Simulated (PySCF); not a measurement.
# Timings for PmH4O4: BP86 and CAM-B3LYP

PmH4O4 has 9 atoms, and is taken here with a charge of −1 and with spin multiplicity 1. A run at the CAM-B3LYP level (109 basis functions) finished in 8.8 s in PySCF, on 2 threads of an Arm Neoverse V2, building on an earlier run. Every run below took under ten seconds.

Neighbour distances: Pm–O 2.18 Å, O–H 0.95 Å. Single points with forces, run with PySCF 2.14.0. Settings: Pm lcecp-1-SVP with ECP50, O def2-SVP, H def2-SVP (109 functions); density fitting; 4 f electrons in the core, outside the multiplicity; started from an earlier run. Hardware for each run: 2 threads of an Arm Neoverse V2.

| Method | Energy (hartree) | HOMO–LUMO gap (eV) | Wall time |
| --- | --- | --- | --- |
| BP86 | −337.51070 | 4.29 | 7.1 s |
| CAM-B3LYP | −337.31369 | 8.26 | 8.8 s |

No cost ratio is given, because of a start from an earlier run.

The CAM-B3LYP run was launched with `OMP_NUM_THREADS=2 python run.py`.

Times are wall-clock times, each measured once on a host shared with other jobs, which makes it rough. Results belong to these settings; their convergence is not shown here.
